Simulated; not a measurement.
How long does CCSD(T) take for CH7GeInO?

CH7GeInO (SMILES [GeH3][O][CH2][InH2]) has 11 atoms, and is taken here as neutral and with spin multiplicity 1. A run at the CCSD(T)/def2-TZVPP level (258 basis functions) needed 78 s, on 4 threads of an Intel Xeon 6975P-C (Granite Rapids).

Neighbour distances include: In–C 2.18 Å, Ge–O 1.78 Å, C–O 1.41 Å, In–H 1.72 to 1.73 Å. Single points, computed with an electronic-structure code. Each run used 4 threads of an Intel Xeon 6975P-C (Granite Rapids).

Method     Basis                         Energy (hartree)  Correlation energy (hartree)  HOMO–LUMO gap (eV)  Dipole (D)  Wall time  Notes
BLYP-D4    def2-TZVPP (258 functions)    −2384.66207       –                             3.30                –           1.4 s      core potential
revPBE-D4  def2-TZVPP (258 functions)    −2384.55166       –                             3.45                –           1.2 s      core potential
B97M-V     def2-TZVPP (258 functions)    −2384.27748       –                             3.70                –           4.2 s      core potential
r²SCAN-D4  def2-TZVPP (258 functions)    −2384.67785       –                             3.91                1.35        2.5 s      core potential; also forces
HF         x2c-TZVPPall (268 functions)  −8092.33510       –                             –                   1.56        4.2 s      also forces
HSE06-D4   def2-TZVPP (258 functions)    −2384.28001       –                             4.54                –           2.3 s      core potential
LC-ωPBE    def2-TZVPP (258 functions)    −2384.37343       –                             9.78                –           1.9 s      core potential
PBE0-D4    def2-TZVPP (258 functions)    −2384.28779       –                             5.29                –           2.0 s      core potential
B2PLYP     def2-TZVPP (258 functions)    −2384.00303       –                             –                   –           4.0 s      15 frozen orbitals; core potential
MP2        def2-QZVPP (495 functions)    −2382.88631       −1.45197                      –                   –           16 s       15 frozen orbitals; core potential
RPA@PBE    def2-TZVPP (258 functions)    −2382.83748       −1.53113                      –                   –           4.1 s      15 frozen orbitals; core potential
CCSD(T)    def2-TZVPP (258 functions)    −2382.41681       −1.03203                      –                   –           78 s       15 frozen orbitals; core potential

On like hardware and at like settings, B2PLYP/def2-TZVPP took about 2.9 times as long as BLYP-D4/def2-TZVPP, RPA@PBE/def2-TZVPP about 2.9 times and CCSD(T)/def2-TZVPP about 56 times. No ratio to BLYP-D4/def2-TZVPP is drawn for r²SCAN-D4/def2-TZVPP or MP2/def2-QZVPP, since the runs differ in settings.

The CCSD(T)/def2-TZVPP run was launched with:
    dft run in.yaml --threads 4 --pin off --events-out ev --progress --plain --max-ram 10444MiB

Times are wall-clock times, each measured once on a host shared with other jobs, which makes it rough. The times of the program are those of a development build of December 2026. Unless noted, its times include a search for a lower state from other starts. The results hold for the settings shown, and need not be converged.
